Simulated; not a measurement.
# The cost of calculations on C3H6FNa

C3H6FNa has 11 atoms, and is taken here as neutral and with spin multiplicity 1. A run at the r²SCAN-D4/def2-SVP level (101 basis functions) finished in 1.9 s, on 2 threads of an Arm Neoverse V2. Every run below took under ten seconds.

Neighbour distances: Na–F 1.73 Å, Na–C 2.50 to 2.78 Å, C–C 1.32 to 1.49 Å, C–H 1.08 to 1.09 Å. Single points, computed with an electronic-structure code. Each one ran with 2 threads of an Arm Neoverse V2.
- r²SCAN-D4 (def2-SVP, 101 functions; no search from other starts): 1.9 s; energy −379.69365 hartree
- HF (STO-3G, 35 functions): 0.12 s; energy −373.50020 hartree

No cost ratio is given, since the runs differ in settings.

The r²SCAN-D4/def2-SVP run was launched with `dft run input.yaml --threads 2 --pin off --max-ram 4350MiB --events-out events.jsonl --progress --plain --runs-dir runs`.

Each time is the wall time of a single run on a host shared with other jobs, which makes it rough. The times of the program are those of a development build of December 2026. Unless noted, its times include a search for a lower state from other starts. The results hold for the settings shown, and need not be converged.
